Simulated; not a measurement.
CH4AuFOSi at 3 levels of theory: results, times and hardware

CH4AuFOSi (SMILES CO[SiH](F)[Au]) has 9 atoms, and is taken here as neutral and with spin multiplicity 1. A run at the CCSD(T)/def2-SVP level (112 basis functions) took 25 s, on 2 threads of an Arm Neoverse V1. Every run below took under a minute.

Neighbour distances include: Au–Si 2.31 Å, Si–F 1.63 Å, Si–O 1.65 Å, C–O 1.41 Å. Single points, computed with an electronic-structure code. Settings: core potential. Hardware for each run: 2 threads of an Arm Neoverse V1.

Method   Basis                       Energy (hartree)  Correlation energy (hartree)  HOMO–LUMO gap (eV)  Dipole (D)  Wall time  Notes
PBE0     def2-TZVPD (239 functions)  −640.69110        –                             5.24                2.21        10 s       also forces
MP2      def2-TZVPP (247 functions)  −639.86632        −1.41538                      –                   –           6.9 s      8 frozen orbitals
CCSD(T)  def2-SVP (112 functions)    −639.07024        −1.00624                      –                   –           25 s       8 frozen orbitals

No ratio to PBE0/def2-TZVPD is drawn for MP2/def2-TZVPP or CCSD(T)/def2-SVP, since the runs differ in settings.

The CCSD(T)/def2-SVP run was launched with:
    dft run input.yaml --threads 2 --pin off --max-ram 4350MiB --events-out events.jsonl --progress --plain --runs-dir runs

Each time is the wall time of a single run on a host shared with other jobs, which makes it rough. The times of the program are those of a development build of December 2026. Unless noted, its times include a search for a lower state from other starts. The results hold for the settings shown, and need not be converged.
